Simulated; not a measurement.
# How long does CCSD(T) take for MgBeNHS?

MgBeNHS has 5 atoms, and is taken here as neutral and with spin multiplicity 1. A run at the CCSD(T)/def2-TZVPP level (138 basis functions) needed 30 s, on 2 threads of an Intel Xeon at 2.5 GHz (Skylake/Cascade Lake).

Neighbour distances include: Mg–S 2.32 Å, Be–S 1.95 Å, Mg–N 1.92 Å, Mg–Be 2.22 Å. Single points, computed with an electronic-structure code. Each one ran with 2 threads of an Intel Xeon at 2.5 GHz (Skylake/Cascade Lake).
- PBE0 (def2-TZVPD, 149 functions; also forces): 7.8 s; energy −668.15523 hartree, HOMO–LUMO gap 3.02 eV, dipole 5.09 D
- CCSD(T) (def2-TZVPP, 138 functions; 7 frozen orbitals): 30 s; energy −667.61833 hartree, correlation energy −0.69677 hartree

No cost ratio is given, since the runs differ in settings.

Another geometry was used too. Neighbour distances include: Mg–S 2.28 Å, Be–S 2.01 Å, Mg–N 2.02 Å, Mg–Be 2.40 Å. Single point, computed with an electronic-structure code. Settings: def2-SVP (64 functions); no search from other starts. r²SCAN-D4 took 1.9 s on 2 threads of an Intel Xeon at 2.5 GHz (Skylake/Cascade Lake). Result: energy −668.09727 hartree, HOMO–LUMO gap 1.28 eV.

The CCSD(T)/def2-TZVPP run was launched with `dft run input.yaml --threads 2 --pin off --max-ram 4350MiB --events-out events.jsonl --progress --plain --runs-dir runs`.

Times are wall-clock times, each measured once on a shared host, where other jobs can slow it. The program was a development build of December 2026, and later builds may differ in speed. Unless noted, its times include a search for a lower state from other starts. The results hold for the settings shown, and need not be converged.
